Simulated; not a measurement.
# The cost of calculations on C2H4NSi

C2H4NSi has 8 atoms, and is taken here with a charge of −1 and with spin multiplicity 1. A run at the CCSD(T)/def2-TZVPPD level (227 basis functions) needed 78 s, on 2 threads of an AMD EPYC 7B13 (Zen 3).

Neighbour distances include: Si–N 1.79 Å, Si–C 2.01 to 2.29 Å, C–C 1.27 Å, Si–H 1.51 Å. Single points, computed with an electronic-structure code. Settings: def2-TZVPPD (227 functions). Each run used 2 threads of an AMD EPYC 7B13 (Zen 3).
- PBE-D4: 2.9 s; energy −422.54758 hartree
- r²SCAN-D4: 4.8 s; energy −422.75227 hartree
- B3LYP-D4: 3.6 s; energy −422.89450 hartree
- PBE0-D4: 3.7 s; energy −422.57596 hartree, HOMO–LUMO gap 4.27 eV
- ωB97M-V: 10 s; energy −422.78510 hartree
- CCSD(T) (8 frozen orbitals): 78 s; energy −422.13416 hartree, correlation energy −0.72466 hartree

On like hardware and at like settings, r²SCAN-D4 took about 1.7 times as long as PBE-D4, ωB97M-V about 3.5 times and CCSD(T) about 27 times.

The CCSD(T) run was launched with `dft run in.yaml --threads 2 --pin off --events-out ev --progress --plain --max-ram 4352MiB`.

Each time is the wall time of a single run on a host shared with other jobs, which makes it rough. The times of the program are those of a development build of December 2026. Unless noted, its times include a search for a lower state from other starts. The results hold for the settings shown, and need not be converged.
